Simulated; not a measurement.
# How long does CCSD(T) take for CH5AlBClO?

CH5AlBClO has 10 atoms, and is taken here as neutral and with spin multiplicity 1. A run at the CCSD(T)/def2-TZVPP level (247 basis functions) finished in 62 s, on 4 threads of an Intel Xeon Platinum 8488C (Sapphire Rapids). Every run below took under five minutes.

Neighbour distances include: Al–Cl 2.60 Å, C–Cl 1.82 Å, Al–B 2.15 Å, B–O 1.35 Å. Single points, run with an electronic-structure code. Each run used 4 threads of an Intel Xeon Platinum 8488C (Sapphire Rapids).

| Method | Basis | Energy (hartree) | Correlation energy (hartree) | HOMO–LUMO gap (eV) | Dipole (D) | Wall time | Notes |
| --- | --- | --- | --- | --- | --- | --- | --- |
| PBE-D4 | def2-TZVPP (247 functions) | −843.42296 | – | 3.72 | 2.61 | 1.8 s | also forces |
| r²SCAN-D4 | def2-TZVPP (247 functions) | −843.78394 | – | 4.19 | 2.66 | 3.1 s | also forces |
| PBE0-D4 | def2-TZVPP (247 functions) | −843.49532 | – | 5.84 | – | 2.2 s |  |
| ωB97M-V | def2-TZVPP (247 functions) | −843.82241 | – | 9.81 | 2.58 | 7.0 s | also forces |
| ωB97X-V | def2-TZVPP (247 functions) | −843.77153 | – | 10.35 | – | 5.5 s |  |
| B2PLYP | def2-TZVPP (247 functions) | −843.55901 | – | – | – | 3.9 s | 13 frozen orbitals |
| MP2 | def2-QZVPP (461 functions) | −842.71411 | −0.84106 | – | – | 15 s | 13 frozen orbitals |
| CCSD(T) | def2-TZVPP (247 functions) | −842.70948 | −0.86271 | – | – | 62 s | 13 frozen orbitals |

With matching settings and hardware, r²SCAN-D4/def2-TZVPP took about 1.8 times as long as PBE-D4/def2-TZVPP, and ωB97M-V/def2-TZVPP about 4.0 times. No ratio to PBE-D4/def2-TZVPP is drawn for the other higher levels, since the runs differ in settings.

The CCSD(T)/def2-TZVPP run was launched with `dft run in.yaml --threads 4 --pin off --events-out ev --progress --plain --max-ram 10444MiB`.

Each time is the wall time of a single run on a shared host, where other jobs can slow it. The times of the program are those of a development build of December 2026. Unless noted, its times include a search for a lower state from other starts. The results hold for the settings shown, and need not be converged.
